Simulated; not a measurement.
# Timings for C2HCl2F3: BLYP and MP2

C2HCl2F3 has 8 atoms, and is taken here with a charge of −1 and with spin multiplicity 2. A run at the MP2/def2-mTZVPP level (169 basis functions) needed 16 s, on 1 thread of an AMD EPYC 9R45 (Zen 5). Every run below took under a minute.

Neighbour distances: C–Cl 1.76 Å, C–F 1.32 to 1.33 Å, C–C 1.53 Å, C–H 1.09 Å. Single point, computed with an electronic-structure code. Settings: def2-mTZVP (142 functions); unrestricted; density fitting. BLYP took 4.3 s on 4 threads of an Arm Neoverse V1. Result: energy −1296.78467 hartree.

Neighbour distances: C–Cl 1.76 Å, C–F 1.32 to 1.33 Å, C–C 1.53 Å, C–H 1.09 Å. Single point, computed with an electronic-structure code. Settings: def2-mTZVPP (169 functions); unrestricted. MP2 (15 frozen orbitals) took 16 s on 1 thread of an AMD EPYC 9R45 (Zen 5). Result: energy −1294.93771 hartree, correlation energy −1.24135 hartree.

The MP2/def2-mTZVPP run was launched with `dft run run.yaml --threads 1 --pin off --max-ram 3480MiB --events-out events.jsonl --progress --plain --runs-dir runs`.

Each time is the wall time of a single run on a host shared with other jobs, which makes it rough. The times of the program are those of a development build of December 2026. Unless noted, its times include a search for a lower state from other starts. The results hold for the settings shown, and need not be converged.
